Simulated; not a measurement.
C5H8AlFO3: results and run times by method

C5H8AlFO3 has 18 atoms, and is taken here with a charge of +1 and with spin multiplicity 2. A run at the CCSD(T)/def2-TZVPP level (433 basis functions) needed 4.5 min, on one NVIDIA H100 GPU and 4 threads of an AMD EPYC 7R13 (Zen 3). Every run below took under five minutes.

Neighbour distances include: Al–F 1.65 Å, Al–O 1.69 to 1.81 Å, C–O 1.28 Å, C–C 1.39 to 1.49 Å. Single points, run with an electronic-structure code. Settings: unrestricted. Each run used one NVIDIA H100 GPU and 4 threads of an AMD EPYC 7R13 (Zen 3).

Method     Basis                       Energy (hartree)  Correlation energy (hartree)  Wall time  Notes
PBE-D4     def2-TZVPP (433 functions)  −762.72370        –                             15 s
r²SCAN-D4  def2-TZVPP (433 functions)  −763.15465        –                             15 s
B3LYP-D4   def2-TZVPP (433 functions)  −763.48072        –                             9.0 s
PBE0-D4    def2-TZVPP (433 functions)  −762.75311        –                             9.5 s
ωB97M-V    def2-TZVPP (433 functions)  −763.23949        –                             8.0 s
B2PLYP     def2-TZVPP (433 functions)  −762.94170        –                             7.5 s      14 frozen orbitals
MP2        def2-QZVPP (823 functions)  −762.07493        −1.91776                      18 s       14 frozen orbitals
CCSD(T)    def2-TZVPP (433 functions)  −762.02817        −1.90309                      4.5 min    14 frozen orbitals

No ratio to PBE-D4/def2-TZVPP is drawn for the higher levels, because of different settings or searches for a lower state.

The CCSD(T)/def2-TZVPP run was launched with:
    dft run in.yaml --threads 4 --pin off --events-out ev --progress --plain --max-ram 66560MiB --backend cuda --devices 0, --max-vram 37GiB

Times are wall-clock times, each measured once on a shared host, where other jobs can slow it. Other jobs may have used the GPU too. The program was a development build of December 2026, and later builds may differ in speed. Unless noted, its times include a search for a lower state from other starts. The results hold for the settings shown, and need not be converged.
